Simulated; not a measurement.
# Timings for H2Te: PBE, CCSDT(Q) and more

H2Te has 3 atoms, and is taken here with a charge of −1 and with spin multiplicity 4, which need not be its ground state. A run at the CCSDT(Q)/def2-SVPD level (51 basis functions) took 72 s, on 1 thread of an Arm Neoverse V1.

Neighbour distances: Te–H 1.85 Å. Single points, run with an electronic-structure code. Settings: def2-SVPD (51 functions); core potential. Each run used 1 thread of an Arm Neoverse V1.

| Method | Energy (hartree) | Correlation energy (hartree) | Wall time | Notes |
| --- | --- | --- | --- | --- |
| PBE | −269.03809 | – | 10 s | unrestricted |
| B97M-V | −269.03964 | – | 80 s | unrestricted |
| r²SCAN | −269.15076 | – | 29 s | unrestricted; also forces |
| HF | −267.97655 | – | 4.0 s | unrestricted |
| B3LYP | −269.13902 | – | 14 s | unrestricted |
| r²SCAN0 | −269.12098 | – | 27 s | unrestricted |
| ωB97M-V | −268.99407 | – | 16 s | unrestricted; also forces |
| B2PLYP | −268.74564 | – | 16 s | 9 frozen orbitals; unrestricted |
| MP2 | −268.09046 | −0.12144 | 7.5 s | 9 frozen orbitals; restricted open-shell |
| RPA@PBE | −268.19469 | −0.23304 | 15 s | 9 frozen orbitals; unrestricted |
| CCSD(T) | −268.11705 | −0.14803 | 31 s | 9 frozen orbitals; restricted open-shell; also forces |
| CCSDT(Q) | −268.11820 | −0.14919 | 72 s | 9 frozen orbitals; restricted open-shell |

No ratio to PBE is drawn for the higher levels, because of different settings or searches for a lower state. The highest filled level lies above zero in at least one run, where the extra charge is then held only by the finite basis. CCSDT(Q) lies 1.15 millihartree below CCSD(T).

The CCSDT(Q) run was launched with `dft run in.yaml --threads 1 --pin off --events-out ev --progress --plain --max-ram 2393MiB`.

Each time is the wall time of a single run on a host shared with other jobs, which makes it rough. The times of the program are those of a development build of December 2026. Unless noted, its times include a search for a lower state from other starts. Results belong to these settings; their convergence is not shown here.
